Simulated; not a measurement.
# What PBE and CCSD(T) cost for CHOSi2

CHOSi2 has 5 atoms, and is taken here as neutral and with spin multiplicity 2. A run at the CCSD(T)/def2-TZVPP level (160 basis functions) took 36 s, on 2 threads of an Intel Xeon 6975P-C (Granite Rapids). Every run below took under a minute.

Neighbour distances: Si–Si 2.40 Å, Si–O 1.64 to 1.79 Å, Si–C 1.73 to 1.85 Å, Si–H 1.49 Å. Single points, computed with an electronic-structure code. Settings: def2-TZVPP (160 functions); unrestricted. Each run used 2 threads of an Intel Xeon 6975P-C (Granite Rapids).

| Method | Energy (hartree) | Correlation energy (hartree) | Wall time | Notes |
| --- | --- | --- | --- | --- |
| PBE-D4 | −692.46224 | – | 2.2 s |  |
| r²SCAN-D4 | −692.76657 | – | 5.0 s |  |
| B3LYP-D4 | −692.91828 | – | 3.0 s |  |
| PBE0-D4 | −692.50603 | – | 3.5 s |  |
| ωB97M-V | −692.80811 | – | 11 s |  |
| CCSD(T) | −691.76562 | −0.62047 | 36 s | 12 frozen orbitals |

No ratio to PBE-D4 is drawn for the higher levels, because of different settings or searches for a lower state.

The CCSD(T) run was launched with `dft run in.yaml --threads 2 --pin off --events-out ev --progress --plain --max-ram 4352MiB`.

Times are wall-clock times, each measured once on a shared host, where other jobs can slow it. The program was a development build of December 2026, and later builds may differ in speed. Unless noted, its times include a search for a lower state from other starts. Results belong to these settings; their convergence is not shown here.
